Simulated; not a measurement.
# CH3ClFSi at 7 levels of theory: results, times and hardware

CH3ClFSi has 7 atoms, and is taken here as neutral and with spin multiplicity 2. A run at the CCSD(T)/def2-SVP level (79 basis functions) needed 16 s, on 1 thread of an Intel Xeon Platinum 8488C (Sapphire Rapids). Every run below took under a minute.

Neighbour distances: Si–Cl 2.09 Å, Si–F 1.63 Å, Si–C 1.88 Å, C–H 1.10 Å. Single points, run with an electronic-structure code. Settings: def2-SVP (79 functions); unrestricted. Each run used 1 thread of an Arm Neoverse V2.

| Method | Energy (hartree) | Correlation energy (hartree) | Wall time | Notes |
| --- | --- | --- | --- | --- |
| PBE | −888.68323 | – | 2.2 s |  |
| r²SCAN | −889.05555 | – | 5.7 s |  |
| HF | −887.22236 | – | 0.80 s |  |
| B3LYP | −889.20472 | – | 3.3 s |  |
| ωB97M-V | −889.07975 | – | 14 s |  |
| MP2 | −887.75937 | −0.53701 | 0.90 s | 12 frozen orbitals |

No ratio to PBE is drawn for the higher levels, because of searches for a lower state.

Neighbour distances: Si–Cl 2.09 Å, Si–F 1.63 Å, Si–C 1.88 Å, C–H 1.10 Å. Single point, computed with an electronic-structure code. Settings: def2-SVP (79 functions); unrestricted. CCSD(T) (12 frozen orbitals) took 16 s on 1 thread of an Intel Xeon Platinum 8488C (Sapphire Rapids). Result: energy −887.80824 hartree, correlation energy −0.58586 hartree.

The CCSD(T) run was launched with `dft run input.yaml --threads 1 --pin off --max-ram 2610MiB --events-out events.jsonl --progress --plain --runs-dir runs`.

Each time is the wall time of a single run on a shared host, where other jobs can slow it. The times of the program are those of a development build of December 2026. Unless noted, its times include a search for a lower state from other starts. The results hold for the settings shown, and need not be converged.
